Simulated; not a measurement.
# AlSnH4OCl: results and run times by method

AlSnH4OCl has 8 atoms, and is taken here with a charge of +1 and with spin multiplicity 2. A run at the r²SCAN-D4/def2-SVP level (96 basis functions) finished in 4.2 s, on 2 threads of an Intel Xeon Platinum 8259CL (Cascade Lake).

Neighbour distances include: Al–Sn 3.12 Å, Sn–O 2.38 Å, Al–Cl 2.00 Å, Al–O 1.78 Å. No bond of normal length joins AlSnH3OCl and H, which come within 1.61 Å. Single points, computed with an electronic-structure code. Settings: unrestricted. Each one ran with 2 threads of an Intel Xeon Platinum 8259CL (Cascade Lake).
- r²SCAN-D4 (def2-SVP, 96 functions; no search from other starts; core potential): 4.2 s; energy −994.02751 hartree
- HF (STO-3G, 54 functions): 3.3 s; energy −6732.84159 hartree

No cost ratio is given, since the runs differ in settings.

The r²SCAN-D4/def2-SVP run was launched with `dft run input.yaml --threads 2 --pin off --max-ram 4350MiB --events-out events.jsonl --progress --plain --runs-dir runs`.

Times are wall-clock times, each measured once on a host shared with other jobs, which makes it rough. The times of the program are those of a development build of December 2026. Unless noted, its times include a search for a lower state from other starts. The results hold for the settings shown, and need not be converged.
